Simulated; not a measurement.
Be5Zn5Te5Se5: results and run times by method

The system is an interface cell of composition Be5Zn5Te5Se5. A run at the HSE06 level (20 atoms, 4×4×1 k mesh) finished in 42 s, on one NVIDIA H100 GPU and 5 threads of an AMD EPYC 7R13 (Zen 3). Every run below took under a minute.

Cell: 20 atoms, edges of 3.983, 3.983 and 28.033 Å, angles of 90°. Single points with forces, populations, fields on a grid and analysis of states, computed with an electronic-structure code. Settings: a 4×4×1 k mesh; no spin polarisation. Each run used one NVIDIA H100 GPU and 5 threads of an AMD EPYC 7R13 (Zen 3).

Method  Basis        Gap (eV)  Largest force (eV/Å)  Wall time
r²SCAN  PAW, 500 eV  1.89      0.031                 12 s
HSE06   PAW, 420 eV  2.31      0.163                 42 s

No ratio is drawn from the two times, since the runs differ in settings.

The HSE06 run was launched with:
    dft run in.yaml --threads 5 --pin off --max-ram 61750MiB --runs-dir r --events-out ev --progress --plain --backend cuda --devices 0, --max-vram 37GiB

Each time is the wall time of a single run on a shared host, where other jobs can slow it. Other jobs may have used the GPU too. The times of the program are those of a development build of December 2026. Gaps lie between the cell's highest filled and lowest empty level on the k mesh. Results belong to these settings; their convergence is not shown here.
